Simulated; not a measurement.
What PBE and PBE0 cost for Zr3H2O7

Zr3H2O7 has 12 atoms, and is taken here with a charge of +1 and with spin multiplicity 2. A run at the PBE0-D4/def2-TZVP level (349 basis functions) needed 42 s, on 4 threads of an Arm Neoverse V1.

Neighbour distances include: Zr–Zr 3.05 to 3.17 Å, Zr–O 1.75 to 2.29 Å, O–O 1.48 Å, Zr–H 1.91 Å. Single points, run with an electronic-structure code. Settings: def2-TZVP (349 functions); unrestricted; no search from other starts; core potential. Each one ran with 4 threads of an Arm Neoverse V1.

Method   Energy (hartree)  Wall time  Notes
PBE-D4   −668.89878        20 s       started from an earlier run
B97M-V   −669.23724        67 s       started from an earlier run
PBE0-D4  −668.74779        42 s

No ratio to PBE-D4 is drawn for B97M-V or PBE0-D4, because of different settings or a start from an earlier run.

The PBE0-D4 run was launched with:
    dft run in.yaml --threads 4 --pin off --events-out ev --progress --plain --max-ram 4787MiB

Each time is the wall time of a single run on a host shared with other jobs, which makes it rough. The program was a development build of December 2026, and later builds may differ in speed. Results belong to these settings; their convergence is not shown here.
